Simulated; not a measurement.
# AlSi2H4Cl: results and run times by method

AlSi2H4Cl has 8 atoms, and is taken here as neutral and with spin multiplicity 1. A run at the r²SCAN-D4/def2-SVP level (92 basis functions) finished in 6.9 s, on 1 thread of an AMD EPYC (Zen 3). Every run below took under ten seconds.

Neighbour distances include: Al–Cl 2.06 Å, Si–Si 2.31 Å, Al–Si 2.48 Å, Si–H 1.49 to 1.51 Å. Single points, run with an electronic-structure code. Hardware for each run: 1 thread of an AMD EPYC (Zen 3).

| Method | Basis | Energy (hartree) | HOMO–LUMO gap (eV) | Wall time | Notes |
| --- | --- | --- | --- | --- | --- |
| r²SCAN-D4 | def2-SVP (92 functions) | −1283.44269 | 1.47 | 6.9 s | no search from other starts |
| HF | STO-3G (40 functions) | −1267.06306 | – | 0.86 s |  |

No ratio is drawn from the two times, since the runs differ in settings.

The r²SCAN-D4/def2-SVP run was launched with `dft run input.yaml --threads 1 --pin off --max-ram 2610MiB --events-out events.jsonl --progress --plain --runs-dir runs`.

Times are wall-clock times, each measured once on a shared host, where other jobs can slow it. The times of the program are those of a development build of December 2026. Unless noted, its times include a search for a lower state from other starts. The results hold for the settings shown, and need not be converged.
